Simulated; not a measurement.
# AlSi2H4O: results and run times by method

AlSi2H4O (SMILES [Al][O][SiH2][SiH2]) has 8 atoms, and is taken here as neutral and with spin multiplicity 2. A run at the CCSD(T)/def2-SVP level (88 basis functions) took 9.6 s, on 2 threads of an Intel Xeon Platinum 8259CL (Cascade Lake). Every run below took under a minute.

Neighbour distances: Si–Si 2.34 Å, Si–O 1.66 Å, Al–O 1.72 Å, Si–H 1.50 Å. Single points, run with an electronic-structure code. Settings: unrestricted. Hardware for each run: 2 threads of an Intel Xeon Platinum 8259CL (Cascade Lake).

| Method | Basis | Energy (hartree) | Correlation energy (hartree) | Dipole (D) | Wall time | Notes |
| --- | --- | --- | --- | --- | --- | --- |
| PBE0 | def2-TZVPD (205 functions) | −898.69456 | – | 0.60 | 11 s | also forces |
| MP2 | def2-TZVPP (213 functions) | −897.60821 | −0.51363 | – | 18 s | 16 frozen orbitals |
| CCSD(T) | def2-SVP (88 functions) | −897.17225 | −0.46725 | – | 9.6 s | 16 frozen orbitals |

No ratio to PBE0/def2-TZVPD is drawn for MP2/def2-TZVPP or CCSD(T)/def2-SVP, since the runs differ in settings.

Another geometry was used too. Neighbour distances: Si–Si 2.27 Å, Si–O 1.66 Å, Al–O 1.67 Å, Si–H 1.47 Å. Single point, run with an electronic-structure code. Settings: def2-SVP (88 functions); unrestricted; no search from other starts. r²SCAN-D4 took 3.3 s on 2 threads of an Intel Xeon Platinum 8259CL (Cascade Lake). Result: energy −898.62690 hartree.

The CCSD(T)/def2-SVP run was launched with `dft run input.yaml --threads 2 --pin off --max-ram 4350MiB --events-out events.jsonl --progress --plain --runs-dir runs`.

Each time is the wall time of a single run on a host shared with other jobs, which makes it rough. The program was a development build of December 2026, and later builds may differ in speed. Unless noted, its times include a search for a lower state from other starts. Results belong to these settings; their convergence is not shown here.
